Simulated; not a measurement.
# How long does r²SCAN take for C2H5GeNa?

C2H5GeNa (SMILES C[CH2][Ge][Na]) has 9 atoms, and is taken here as neutral and with spin multiplicity 1. A run at the r²SCAN-D4/def2-SVP level (100 basis functions) took 2.8 s, on 2 threads of an Intel Xeon at 2.5 GHz (Skylake/Cascade Lake). Every run below took under ten seconds.

Neighbour distances: Na–Ge 2.83 Å, Ge–C 2.03 Å, C–C 1.52 Å, C–H 1.09 to 1.10 Å. Single points, computed with an electronic-structure code. Each one ran with 2 threads of an Intel Xeon at 2.5 GHz (Skylake/Cascade Lake).
- r²SCAN-D4 (def2-SVP, 100 functions; no search from other starts): 2.8 s; energy −2317.99712 hartree
- HF (STO-3G, 42 functions): 0.67 s; energy −2289.20733 hartree

No ratio is drawn from the two times, since the runs differ in settings.

The r²SCAN-D4/def2-SVP run was launched with `dft run input.yaml --threads 2 --pin off --max-ram 4350MiB --events-out events.jsonl --progress --plain --runs-dir runs`.

Each time is the wall time of a single run on a shared host, where other jobs can slow it. The program was a development build of December 2026, and later builds may differ in speed. Unless noted, its times include a search for a lower state from other starts. Results belong to these settings; their convergence is not shown here.
